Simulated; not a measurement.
# What HF and r²SCAN cost for CHClFTe

CHClFTe (SMILES Cl.[C-]#[Te+2]F) has 5 atoms, and is taken here with a charge of +1 and with spin multiplicity 1. A run at the r²SCAN-D4/def2-SVP level (77 basis functions) needed 14 s, on 1 thread of an Arm Neoverse V2. Every run below took under a minute.

Neighbour distances: Te–F 1.95 Å, C–Te 1.96 Å, Cl–H 1.30 Å. No bond of normal length joins CFTe and HCl, which come within 16.16 Å. Single points, run with an electronic-structure code. Each run used 1 thread of an Arm Neoverse V2.

| Method | Basis | Energy (hartree) | Wall time | Notes |
| --- | --- | --- | --- | --- |
| r²SCAN-D4 | def2-SVP (77 functions) | −865.98714 | 14 s | no search from other starts; core potential |
| HF | STO-3G (47 functions) | −7137.22611 | 0.64 s |  |

No cost ratio is given, since the runs differ in settings.

The r²SCAN-D4/def2-SVP run was launched with `dft run input.yaml --threads 1 --pin off --max-ram 2610MiB --events-out events.jsonl --progress --plain --runs-dir runs`.

Each time is the wall time of a single run on a shared host, where other jobs can slow it. The times of the program are those of a development build of December 2026. Unless noted, its times include a search for a lower state from other starts. Results belong to these settings; their convergence is not shown here.
